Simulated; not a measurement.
# C4H6BrF: results and run times by method

C4H6BrF (SMILES FC1(Br)CCC1) has 12 atoms, and is taken here as neutral and with spin multiplicity 1. A run at the CCSD(T)/def2-SVP level (132 basis functions) took 69 s, on 2 threads of an Intel Xeon at 2.5 GHz (Skylake/Cascade Lake). Every run below took under five minutes.

Neighbour distances: C–Br 1.99 Å, C–F 1.35 Å, C–C 1.54 to 1.55 Å, C–H 1.10 Å. Single points, computed with an electronic-structure code. Hardware for each run: 2 threads of an Intel Xeon at 2.5 GHz (Skylake/Cascade Lake).
- MP2 (def2-TZVPP, 287 functions; 14 frozen orbitals): 31 s; energy −2828.08659 hartree, correlation energy −1.19801 hartree
- CCSD(T) (def2-SVP, 132 functions; 14 frozen orbitals): 69 s; energy −2827.31783 hartree, correlation energy −1.04144 hartree

No cost ratio is given, since the runs differ in settings.

Another geometry was used too. Neighbour distances: C–Br 1.97 Å, C–F 1.36 Å, C–C 1.53 to 1.54 Å, C–H 1.09 Å. Single point, run with an electronic-structure code. Settings: def2-SVP (132 functions); no search from other starts. r²SCAN-D4 took 6.6 s on 2 threads of an Intel Xeon at 2.5 GHz (Skylake/Cascade Lake). Result: energy −2829.36073 hartree, HOMO–LUMO gap 5.92 eV.

The CCSD(T)/def2-SVP run was launched with `dft run input.yaml --threads 2 --pin off --max-ram 5220MiB --events-out events.jsonl --progress --plain --runs-dir runs`.

Times are wall-clock times, each measured once on a shared host, where other jobs can slow it. The program was a development build of December 2026, and later builds may differ in speed. Unless noted, its times include a search for a lower state from other starts. The results hold for the settings shown, and need not be converged.
